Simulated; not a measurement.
# Timings for CaCdGe: PBE and r²SCAN

The system is a crystal of composition CaCdGe. A relaxation of cell and atoms at the r²SCAN level (9 atoms, 6×6×8 k mesh) took 5.5 min, on 1 thread of an Arm Neoverse V2. Every run below took under ten minutes.

Starting cell: 9 atoms, space group P-62m, edges of 7.314, 7.314 and 4.479 Å, angles of 90°, 90° and 120°, 23.05 Å³ per atom. Relaxations of cell and atoms, computed with an electronic-structure code. Settings: a 6×6×8 k mesh; no spin polarisation. Each one ran with 1 thread of an Arm Neoverse V2.

| Method | Basis | Relaxed volume (Å³/atom) | Gap (eV) | Wall time |
| --- | --- | --- | --- | --- |
| PBE | PAW, 420 eV | 23.57 | none | 3.8 min |
| r²SCAN | PAW, 500 eV | 22.94 | none | 5.5 min |

No cost ratio is given, since the runs differ in settings.

The r²SCAN run was launched with `dft run input.yaml --threads 1 --pin off --max-ram 2560MiB --backend cpu --events-out ev --progress --plain --runs-dir out`.

Times are wall-clock times, each measured once on a shared host, where other jobs can slow it. The program was a development build of December 2026, and later builds may differ in speed. Results belong to these settings; their convergence is not shown here.
